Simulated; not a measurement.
# How long does r²SCAN take for BSiHIF?

BSiHIF has 5 atoms, and is taken here as neutral and with spin multiplicity 1. A run at the r²SCAN-D4/def2-SVP level (77 basis functions) finished in 2.2 s, on 1 thread of an Arm Neoverse V2.

Neighbour distances: Si–I 2.50 Å, B–F 1.25 Å, Si–H 1.48 Å. No bond of normal length joins BF and SiHI, which come within 2.76 Å. Single points, run with an electronic-structure code. Each one ran with 1 thread of an Arm Neoverse V2.

| Method | Basis | Energy (hartree) | Wall time | Notes |
| --- | --- | --- | --- | --- |
| r²SCAN-D4 | def2-SVP (77 functions) | −712.26124 | 2.2 s | no search from other starts; core potential |
| HF | STO-3G (47 functions) | −7259.20990 | 0.48 s |  |

No ratio is drawn from the two times, since the runs differ in settings.

The r²SCAN-D4/def2-SVP run was launched with `dft run input.yaml --threads 1 --pin off --max-ram 2610MiB --events-out events.jsonl --progress --plain --runs-dir runs`.

Times are wall-clock times, each measured once on a host shared with other jobs, which makes it rough. The program was a development build of December 2026, and later builds may differ in speed. Unless noted, its times include a search for a lower state from other starts. The results hold for the settings shown, and need not be converged.
